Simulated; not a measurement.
# What HF and r²SCAN cost for CH5AlGe

CH5AlGe has 8 atoms, and is taken here as neutral and with spin multiplicity 3, which need not be its ground state. A run at the r²SCAN-D4/def2-SVP level (89 basis functions) took 1.4 s, on 2 threads of an Intel Xeon 6975P-C (Granite Rapids).

Neighbour distances: Al–Ge 2.44 Å, Al–C 2.00 Å, Al–H 1.57 to 1.81 Å, C–H 1.10 Å. Single points, computed with an electronic-structure code. Settings: unrestricted. Each one ran with 2 threads of an Intel Xeon 6975P-C (Granite Rapids).

| Method | Basis | Energy (hartree) | Wall time | Notes |
| --- | --- | --- | --- | --- |
| r²SCAN-D4 | def2-SVP (89 functions) | −2360.05451 | 1.4 s | no search from other starts |
| HF | STO-3G (37 functions) | −2330.97345 | 0.18 s |  |

No ratio is drawn from the two times, since the runs differ in settings.

The r²SCAN-D4/def2-SVP run was launched with `dft run input.yaml --threads 2 --pin off --max-ram 4350MiB --events-out events.jsonl --progress --plain --runs-dir runs`.

Each time is the wall time of a single run on a shared host, where other jobs can slow it. The program was a development build of December 2026, and later builds may differ in speed. Unless noted, its times include a search for a lower state from other starts. Results belong to these settings; their convergence is not shown here.
